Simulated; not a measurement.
# Timings for MgB6: PBE, PBE0 and more

MgB6 has 7 atoms, and is taken here with a charge of −1 and with spin multiplicity 2. A run at the PBE0-D4/def2-TZVPD level (257 basis functions) needed 19 s, on 4 threads of an Intel Xeon at 2.7 GHz.

Neighbour distances: Mg–B 2.12 Å, B–B 1.52 to 1.90 Å. Single points, run with an electronic-structure code. Settings: def2-TZVPD (257 functions); unrestricted; no search from other starts. Hardware for each run: 4 threads of an Intel Xeon at 2.7 GHz.
- PBE-D4 (started from an earlier run): 21 s; energy −348.70314 hartree
- CAM-B3LYP-D4 (started from an earlier run): 32 s; energy −348.90242 hartree
- PBE0-D4: 19 s; energy −348.73114 hartree

No ratio to PBE-D4 is drawn for CAM-B3LYP-D4 or PBE0-D4, because of different settings or a start from an earlier run. ⟨S²⟩ of the unrestricted determinant reaches 1.16, against 0.75 for a pure spin state.

The PBE0-D4 run was launched with `dft run in.yaml --threads 4 --pin off --events-out ev --progress --plain --max-ram 8704MiB`.

Each time is the wall time of a single run on a host shared with other jobs, which makes it rough. The program was a development build of December 2026, and later builds may differ in speed. The results hold for the settings shown, and need not be converged.
